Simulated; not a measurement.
# How long does CCSD(T) take for C4H13NSi?

C4H13NSi (SMILES CC(C)N(C)[SiH3]) has 19 atoms, and is taken here as neutral and with spin multiplicity 1. A run at the CCSD(T)/def2-SVP level (153 basis functions) needed 33 s, on 4 threads of an Arm Neoverse V2. Every run below took under a minute.

Neighbour distances include: Si–N 1.72 Å, C–N 1.45 to 1.46 Å, C–C 1.52 to 1.53 Å, Si–H 1.49 to 1.50 Å. Single points, computed with an electronic-structure code. Each one ran with 4 threads of an Arm Neoverse V2.

| Method | Basis | Energy (hartree) | Correlation energy (hartree) | HOMO–LUMO gap (eV) | Dipole (D) | Wall time | Notes |
| --- | --- | --- | --- | --- | --- | --- | --- |
| LDA | def2-TZVPP (379 functions) | −501.44243 | – | 4.64 | – | 2.7 s |  |
| revPBE-D4 | def2-TZVPP (379 functions) | −504.50330 | – | 4.89 | – | 4.7 s |  |
| B97M-V | def2-TZVPP (379 functions) | −504.51271 | – | 5.36 | – | 20 s |  |
| r²SCAN-D4 | def2-TZVPP (379 functions) | −504.43225 | – | 5.49 | 1.20 | 11 s | also forces |
| HSE06-D4 | def2-TZVPP (379 functions) | −504.19438 | – | 6.17 | – | 8.0 s |  |
| PBE0-D4 | def2-TZVPP (379 functions) | −504.21560 | – | 6.94 | – | 7.5 s |  |
| r²SCAN0-D4 | def2-TZVPP (379 functions) | −504.41300 | – | 7.40 | – | 11 s |  |
| PBE-QIDH | def2-TZVPP (379 functions) | −504.09406 | – | – | – | 15 s | 10 frozen orbitals |
| MP2 | def2-TZVPP (379 functions) | −503.57149 | −1.05172 | – | – | 11 s | 10 frozen orbitals |
| RPA@PBE | def2-TZVPP (379 functions) | −504.25349 | −1.80107 | – | – | 15 s | 10 frozen orbitals |
| CCSD(T) | def2-SVP (153 functions) | −503.14976 | −0.96773 | – | – | 33 s | 10 frozen orbitals |

With matching settings and hardware, PBE-QIDH/def2-TZVPP took about 5.4 times as long as LDA/def2-TZVPP, MP2/def2-TZVPP about 3.9 times and RPA@PBE/def2-TZVPP about 5.5 times. No ratio to LDA/def2-TZVPP is drawn for r²SCAN-D4/def2-TZVPP or CCSD(T)/def2-SVP, since the runs differ in settings.

The CCSD(T)/def2-SVP run was launched with `dft run in.yaml --threads 4 --pin off --events-out ev --progress --plain --max-ram 11315MiB`.

Times are wall-clock times, each measured once on a shared host, where other jobs can slow it. The program was a development build of December 2026, and later builds may differ in speed. Unless noted, its times include a search for a lower state from other starts. Results belong to these settings; their convergence is not shown here.
